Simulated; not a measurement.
The cost of calculations on BSi48C47

The system is a supercell of composition BSi48C47 with a charge of +1 per cell. A run at the HSE06 level (96 atoms, 1×1×1 shifted k mesh) finished in 39 s, on one NVIDIA H100 GPU and 2 threads of an AMD EPYC 7R13 (Zen 3). Every run below took under a minute.

Cell: 96 atoms, edges of 9.234, 10.663 and 10.076 Å, angles of 90°, 10.33 Å³ per atom. Single points with forces, populations and analysis of states, run with an electronic-structure code. Settings: a 1×1×1 shifted k mesh; no spin polarisation; symmetry off. Hardware for each run: one NVIDIA H100 GPU and 2 threads of an AMD EPYC 7R13 (Zen 3).

Method  Basis        Gap (eV)  Largest force (eV/Å)  Wall time
r²SCAN  PAW, 500 eV  0.29      0.144                 7.7 s
HSE06   PAW, 420 eV  –         0.682                 39 s

No cost ratio is given, since the runs differ in settings. At one k point in this cell, the results of HSE06 may be off.

The HSE06 run was launched with:
    dft run in.yaml --threads 2 --pin off --max-ram 20900MiB --runs-dir r --events-out ev --progress --plain --backend cuda --devices 0, --max-vram 18GiB

Times are wall-clock times, each measured once on a shared host, where other jobs can slow it. Other jobs may have used the GPU too. The times of the program are those of a development build of December 2026. Gaps lie between the cell's highest filled and lowest empty level on the k mesh. Results belong to these settings; their convergence is not shown here.
